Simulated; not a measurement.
# How long does CCSD(T) take for C2H5ClGe?

C2H5ClGe (SMILES ClC=[CH][GeH3]) has 9 atoms, and is taken here as neutral and with spin multiplicity 1. A run at the CCSD(T)/def2-TZVPP level (222 basis functions) finished in 1.9 min, on 4 threads of an Arm Neoverse V1.

Neighbour distances include: Ge–C 1.94 Å, C–Cl 1.73 Å, C–C 1.32 Å, Ge–H 1.54 Å. Single points, computed with an electronic-structure code. Hardware for each run: 4 threads of an Arm Neoverse V1.

| Method | Basis | Energy (hartree) | Correlation energy (hartree) | HOMO–LUMO gap (eV) | Dipole (D) | Wall time | Notes |
| --- | --- | --- | --- | --- | --- | --- | --- |
| LDA | def2-TZVPP (222 functions) | −2611.03400 | – | 4.76 | – | 1.2 s |  |
| revPBE-D4 | def2-TZVPP (222 functions) | −2616.18628 | – | 4.85 | – | 2.0 s |  |
| B97M-V | def2-TZVPP (222 functions) | −2615.92990 | – | 5.31 | – | 9.5 s |  |
| r²SCAN-D4 | def2-TZVPP (222 functions) | −2616.34460 | – | 5.22 | 1.31 | 4.8 s | also forces |
| HSE06-D4 | def2-TZVPP (222 functions) | −2615.91267 | – | 6.14 | – | 3.3 s |  |
| PBE0-D4 | def2-TZVPP (222 functions) | −2615.92526 | – | 6.92 | – | 3.1 s |  |
| ωB97X-V | def2-TZVPP (222 functions) | −2616.15041 | – | 11.40 | – | 7.5 s |  |
| PBE-QIDH | def2-TZVPP (222 functions) | −2615.49611 | – | – | – | 5.5 s | 16 frozen orbitals |
| MP2 | def2-QZVPP (423 functions) | −2614.65910 | −1.08086 | – | – | 21 s | 16 frozen orbitals |
| RPA@PBE | def2-TZVPP (222 functions) | −2614.73361 | −1.27498 | – | – | 4.6 s | 16 frozen orbitals |
| CCSD(T) | def2-TZVPP (222 functions) | −2614.37243 | −0.85244 | – | – | 1.9 min | 16 frozen orbitals |

With matching settings and hardware, PBE-QIDH/def2-TZVPP took about 4.6 times as long as LDA/def2-TZVPP, RPA@PBE/def2-TZVPP about 3.8 times and CCSD(T)/def2-TZVPP about 96 times. No ratio to LDA/def2-TZVPP is drawn for r²SCAN-D4/def2-TZVPP or MP2/def2-QZVPP, since the runs differ in settings.

The CCSD(T)/def2-TZVPP run was launched with `dft run in.yaml --threads 4 --pin off --events-out ev --progress --plain --max-ram 10444MiB`.

Each time is the wall time of a single run on a host shared with other jobs, which makes it rough. The times of the program are those of a development build of December 2026. Unless noted, its times include a search for a lower state from other starts. The results hold for the settings shown, and need not be converged.
